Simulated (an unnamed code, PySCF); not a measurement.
# TeOF2 at 11 levels of theory: results, times and hardware

TeOF2 has 4 atoms, and is taken here as neutral and with spin multiplicity 1. A run at the CCSD(T)/def2-TZVPP level (143 basis functions) needed 28 s in the unnamed code, on 4 threads of an Arm Neoverse V2, building on an earlier run.

Neighbour distances: Te–F 1.88 Å, Te–O 1.75 Å. Single points, computed with the unnamed code. Settings: no search from other starts. Each one ran with 4 threads of an Arm Neoverse V2.

| Method | Basis | Energy (hartree) | Correlation energy (hartree) | HOMO–LUMO gap (eV) | Wall time | Notes |
| --- | --- | --- | --- | --- | --- | --- |
| PBE-D4 | def2-TZVP (143 functions) | −542.81181 | – | 4.39 | 0.91 s | core potential; started from an earlier run |
| revPBE-D4 | def2-TZVP (143 functions) | −543.03471 | – | 4.40 | 0.96 s | core potential; started from an earlier run |
| r²SCAN-D4 | def2-TZVP (143 functions) | −543.05655 | – | 4.82 | 2.1 s | core potential; started from an earlier run |
| HF | STO-3G (42 functions) | −6816.78936 | – | 13.45 | 0.25 s |  |
| HSE06-D4 | def2-TZVP (143 functions) | −542.78893 | – | 5.84 | 1.4 s | core potential; started from an earlier run |
| r²SCANh-D4 | def2-TZVP (143 functions) | −543.02130 | – | 5.66 | 2.2 s | core potential; started from an earlier run |
| ωB97M-V | def2-TZVP (143 functions) | −542.96502 | – | 10.93 | 3.4 s | core potential; started from an earlier run |
| MP2 | def2-TZVP (143 functions) | −542.05130 | −1.22150 | – | 1.3 s | 7 frozen orbitals; core potential; started from an earlier run |
| RPA@PBE | def2-TZVP (143 functions) | −542.45589 | −1.70255 | – | 2.3 s | 7 frozen orbitals; core potential; started from an earlier run |
| CCSD(T) | def2-TZVPP (143 functions) | −542.05359 | −1.22379 | – | 28 s | 7 frozen orbitals; core potential; started from an earlier run |

No ratio to PBE-D4/def2-TZVP is drawn for the higher levels, because of different settings or a start from an earlier run.

Another geometry was used too. Neighbour distances: Te–F 1.95 to 1.96 Å, Te–O 1.73 Å. Single points, run with PySCF 2.14.0. Each one ran with 1 thread of an Intel Xeon Platinum 8488C (Sapphire Rapids).

| Method | Basis | Energy (hartree) | Correlation energy (hartree) | Notes |
| --- | --- | --- | --- | --- |
| MP2 | Sapporo-DZP (78 functions) | −6886.06693 | −0.74110 | 21 frozen orbitals; density fitting |
| CCSDT | STO-3G (42 functions) | −6816.97292 | −0.18347 | 21 frozen orbitals |

The CCSD(T)/def2-TZVPP run was launched with `dft run in.yaml --threads 4 --pin off --events-out ev --progress --plain --max-ram 3916MiB`.

Each time is the wall time of a single run on a host shared with other jobs, which makes it rough. The times of the unnamed code are those of a development build of December 2026. Results belong to these settings; their convergence is not shown here.
